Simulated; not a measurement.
How long does CCSD(T) take for ZnTe2?

ZnTe2 has 3 atoms, and is taken here with a charge of −1 and with spin multiplicity 2. A run at the CCSD(T)/def2-SVPD level (104 basis functions) took 18 s, on 4 threads of an AMD EPYC 7R43 (Zen 3), building on an earlier run. Every run below took under a minute.

Neighbour distances: Te–Te 2.65 Å, Zn–Te 3.25 Å. Single points, computed with an electronic-structure code. Settings: unrestricted; no search from other starts; core potential; started from an earlier run. Each one ran with 4 threads of an AMD EPYC 7R43 (Zen 3).

Method     Basis                       Energy (hartree)  Correlation energy (hartree)  Wall time  Notes
PBE-D4     def2-TZVPD (169 functions)  −2315.29367       –                             5.5 s      also forces
r²SCAN-D4  def2-TZVPD (169 functions)  −2315.75529       –                             11 s
HSE06-D4   def2-TZVPD (169 functions)  −2315.33496       –                             7.0 s
LC-ωPBE    def2-TZVPD (169 functions)  −2315.36977       –                             13 s
PBE0-D4    def2-TZVPD (169 functions)  −2315.33940       –                             20 s
CCSD(T)    def2-SVPD (104 functions)   −2312.20413       −0.55851                      18 s       17 frozen orbitals

No ratio to PBE-D4/def2-TZVPD is drawn for the higher levels, since the runs differ in settings.

The CCSD(T)/def2-SVPD run was launched with:
    dft run in.yaml --threads 4 --pin off --events-out ev --progress --plain --max-ram 3916MiB

Each time is the wall time of a single run on a host shared with other jobs, which makes it rough. The program was a development build of December 2026, and later builds may differ in speed. The results hold for the settings shown, and need not be converged.
